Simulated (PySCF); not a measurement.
# C5H5F3O2 at 2 levels of theory: results, times and hardware

C5H5F3O2 (SMILES O=COC1(C(F)(F)F)CC1) has 15 atoms, and is taken here as neutral and with spin multiplicity 1. A TDDFT calculation at the PBE0/def2-SVPD level (255 basis functions) took 61 s in PySCF, on 1 thread of an Arm Neoverse V1. Every run below took under five minutes.

Neighbour distances: C–F 1.34 Å, C–O 1.19 to 1.41 Å, C–C 1.50 to 1.52 Å, C–H 1.08 to 1.10 Å. TDDFT calculations with polarisability, run with PySCF 2.14.0 (with in-house routines). Settings: def2-SVPD (255 functions); density fitting. Each run used 1 thread of an Arm Neoverse V1.
- PBE0 (6 singlets and 2 triplets): 61 s; lowest singlet excitation 5.84 eV, HOMO–LUMO gap 8.22 eV
- ωB97X-D (1 singlet and 5 triplets): 57 s; lowest singlet excitation 5.89 eV, HOMO–LUMO gap 12.08 eV

No ratio is drawn from the two times, since the runs differ in settings.

Times are wall-clock times, each measured once on a host shared with other jobs, which makes it rough. Results belong to these settings; their convergence is not shown here.
